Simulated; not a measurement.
# Timings for LiSc2Ir: PBE and r²SCAN

The system is a crystal of composition LiSc2Ir. A relaxation of cell and atoms at the r²SCAN level (4 atoms, 12×12×12 k mesh) finished in 73 s, on 1 thread of an Arm Neoverse V1.

Starting cell: 4 atoms, space group Fm-3m, edges of 4.615 Å, angles of 60°, 17.38 Å³ per atom. Relaxations of cell and atoms, run with an electronic-structure code. Settings: a 12×12×12 k mesh; no spin polarisation.
- PBE (plane waves to 420 eV with PAW): 16 s on 1 thread of an Intel Xeon 6975P-C (Granite Rapids); relaxed volume 17.49 Å³/atom, no gap
- r²SCAN (plane waves to 500 eV with PAW): 73 s on 1 thread of an Arm Neoverse V1; relaxed volume 17.31 Å³/atom, no gap

No ratio is drawn from the two times, since the runs differ in hardware and settings.

The r²SCAN run was launched with `dft run input.yaml --threads 1 --pin off --max-ram 2560MiB --backend cpu --events-out ev --progress --plain --runs-dir out`.

Times are wall-clock times, each measured once on a shared host, where other jobs can slow it. The program was a development build of December 2026, and later builds may differ in speed. Results belong to these settings; their convergence is not shown here.
